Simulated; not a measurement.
What PBE and CCSD(T) cost for AlSiH4Cl3

AlSiH4Cl3 has 9 atoms, and is taken here as neutral and with spin multiplicity 1. A run at the CCSD(T)/def2-TZVPP level (266 basis functions) finished in 95 s, on 8 threads of an Arm Neoverse V1. Every run below took under five minutes.

Neighbour distances: Al–Cl 2.11 to 2.14 Å, Al–Si 2.54 Å, Si–H 1.49 Å. No bond of normal length joins AlSiH2Cl3, H and H, which come within 0.80 Å. The geometry need not be a minimum. Single points, computed with an electronic-structure code. Each one ran with 8 threads of an Arm Neoverse V1.

Method     Basis                       Energy (hartree)  Correlation energy (hartree)  HOMO–LUMO gap (eV)  Wall time  Notes
BLYP-D4    def2-TZVPP (266 functions)  −1915.13240       –                             –                   1.6 s
PBE-D4     def2-TZVPP (266 functions)  −1914.28260       –                             –                   1.6 s
B97M-V     def2-TZVPP (266 functions)  −1914.64237       –                             –                   7.0 s
r²SCAN-D4  def2-TZVPP (266 functions)  −1914.99280       –                             –                   3.6 s
HF         STO-3G (49 functions)       −1890.85388       –                             –                   0.15 s
B3LYP-D4   def2-TZVPP (266 functions)  −1915.23921       –                             –                   2.4 s
PBE0-D4    def2-TZVPP (266 functions)  −1914.44896       –                             5.64                2.9 s
ωB97M-V    def2-TZVPP (266 functions)  −1915.01980       –                             –                   7.0 s
B2PLYP     def2-TZVPP (266 functions)  −1914.50124       –                             –                   4.0 s      25 frozen orbitals
MP2        def2-QZVPP (470 functions)  −1912.80400       −0.86706                      –                   13 s       25 frozen orbitals
RPA@PBE    def2-TZVPP (266 functions)  −1913.17642       −1.36214                      –                   3.4 s      25 frozen orbitals
CCSD(T)    def2-TZVPP (266 functions)  −1912.78252       −0.90009                      –                   95 s       25 frozen orbitals

At the same numerical settings on the same kind of machine, B2PLYP/def2-TZVPP took about 2.6 times as long as PBE-D4/def2-TZVPP, RPA@PBE/def2-TZVPP about 2.2 times and CCSD(T)/def2-TZVPP about 61 times. No ratio to PBE-D4/def2-TZVPP is drawn for MP2/def2-QZVPP, since the runs differ in settings.

The CCSD(T)/def2-TZVPP run was launched with:
    dft run in.yaml --threads 8 --pin off --events-out ev --progress --plain --max-ram 19148MiB

Times are wall-clock times, each measured once on a host shared with other jobs, which makes it rough. The times of the program are those of a development build of December 2026. Unless noted, its times include a search for a lower state from other starts. The results hold for the settings shown, and need not be converged.
